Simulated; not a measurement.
# How long does CCSD(T) take for P4O6?

P4O6 has 10 atoms, and is taken here with a charge of +1 and with spin multiplicity 2. A run at the CCSD(T)/def2-TZVPP level (354 basis functions) took 3.7 min, on one NVIDIA H100 GPU and 2 threads of an AMD EPYC 7R13 (Zen 3). Every run below took under five minutes.

Neighbour distances: P–O 1.64 Å. Single points, computed with an electronic-structure code. Settings: unrestricted. Each run used one NVIDIA H100 GPU and 2 threads of an AMD EPYC 7R13 (Zen 3).

| Method | Basis | Energy (hartree) | Correlation energy (hartree) | Wall time | Notes |
| --- | --- | --- | --- | --- | --- |
| PBE-D4 | def2-TZVPP (354 functions) | −1815.89484 | – | 25 s |  |
| r²SCAN-D4 | def2-TZVPP (354 functions) | −1816.64295 | – | 29 s |  |
| B3LYP-D4 | def2-TZVPP (354 functions) | −1817.02522 | – | 21 s |  |
| PBE0-D4 | def2-TZVPP (354 functions) | −1815.96825 | – | 29 s |  |
| ωB97M-V | def2-TZVPP (354 functions) | −1816.78216 | – | 75 s |  |
| B2PLYP | def2-TZVPP (354 functions) | −1816.17230 | – | 26 s | 26 frozen orbitals |
| MP2 | def2-QZVPP (622 functions) | −1814.45322 | −2.05463 | 50 s | 26 frozen orbitals |
| CCSD(T) | def2-TZVPP (354 functions) | −1814.33975 | −2.00595 | 3.7 min | 26 frozen orbitals |

No ratio to PBE-D4/def2-TZVPP is drawn for the higher levels, because of different settings or searches for a lower state.

The CCSD(T)/def2-TZVPP run was launched with `dft run in.yaml --threads 2 --pin off --events-out ev --progress --plain --max-ram 22528MiB --backend cuda --devices 0, --max-vram 18GiB`.

Times are wall-clock times, each measured once on a host shared with other jobs, which makes it rough. Other jobs may have used the GPU too. The times of the program are those of a development build of December 2026. Unless noted, its times include a search for a lower state from other starts. Results belong to these settings; their convergence is not shown here.
